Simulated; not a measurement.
# COS at 13 levels of theory: results, times and hardware

COS has 3 atoms, and is taken here as neutral and with spin multiplicity 1. A run at the full CI/STO-3G level (19 basis functions) finished in 1.4 s, on 1 thread of an Arm Neoverse V1. Every run below took under a minute.

Neighbour distances: C–O 1.15 Å. No bond of normal length joins CO and S, which come within 2.73 Å. The geometry need not be a minimum. Single points, run with an electronic-structure code. Each run used 1 thread of an Arm Neoverse V1.

| Method | Basis | Energy (hartree) | Correlation energy (hartree) | Dipole (D) | Wall time | Notes |
| --- | --- | --- | --- | --- | --- | --- |
| PBE | cc-pVDZ (46 functions) | −511.10961 | – | – | 10 s | unrestricted |
| r²SCAN | cc-pVDZ (46 functions) | −511.32211 | – | 0.38 | 29 s | unrestricted; also forces |
| HF | cc-pVDZ (46 functions) | −510.21919 | – | – | 1.5 s | unrestricted |
| B3LYP | cc-pVDZ (46 functions) | −511.43059 | – | – | 9.5 s | unrestricted |
| r²SCAN0 | cc-pVDZ (46 functions) | −511.30409 | – | – | 11 s | unrestricted |
| ωB97X-V | cc-pVDZ (46 functions) | −511.31538 | – | – | 17 s | unrestricted |
| B2PLYP | cc-pVDZ (46 functions) | −511.18516 | – | – | 6.5 s | 7 frozen orbitals; unrestricted |
| MP2 | STO-3G (19 functions) | −504.45468 | −0.13364 | – | 0.69 s | 7 frozen orbitals; unrestricted; also forces |
| RPA@PBE | cc-pVDZ (46 functions) | −510.80553 | −0.61228 | – | 14 s | 7 frozen orbitals; unrestricted |
| CCSD(T) | cc-pVDZ (46 functions) | −510.60545 | −0.44059 | – | 3.1 s | 7 frozen orbitals; also forces |
| CCSDT(Q) | cc-pVDZ (46 functions) | −510.60996 | −0.44510 | – | 18 s | 7 frozen orbitals |
| full CI | STO-3G (19 functions) | −504.43373 | – | – | 1.4 s | 7 frozen orbitals |

No ratio to PBE/cc-pVDZ is drawn for the higher levels, because of different settings or searches for a lower state. ⟨S²⟩ of the unrestricted determinant reaches 1.01, against 0.00 for a pure spin state. CCSDT(Q)/cc-pVDZ lies 4.51 millihartree below CCSD(T)/cc-pVDZ.

Another geometry was used too. Neighbour distances: S–O 1.52 Å, C–O 1.15 Å. The geometry need not be a minimum. Single points, run with an electronic-structure code. Settings: cc-pVDZ (46 functions). Each one ran with 1 thread of an Arm Neoverse V1.

| Method | Energy (hartree) | HOMO–LUMO gap (eV) | Wall time | Notes |
| --- | --- | --- | --- | --- |
| PBE | −511.07783 | 3.70 | 0.51 s |  |
| MRCISD+Q(2,2) | −510.54538 | – | 1.3 s | frozen core |

No cost ratio is given, because of a very short run.

The full CI/STO-3G run was launched with `dft run in.yaml --threads 1 --pin off --events-out ev --progress --plain --max-ram 2393MiB`.

Each time is the wall time of a single run on a host shared with other jobs, which makes it rough. The program was a development build of December 2026, and later builds may differ in speed. Unless noted, its times include a search for a lower state from other starts. The results hold for the settings shown, and need not be converged.
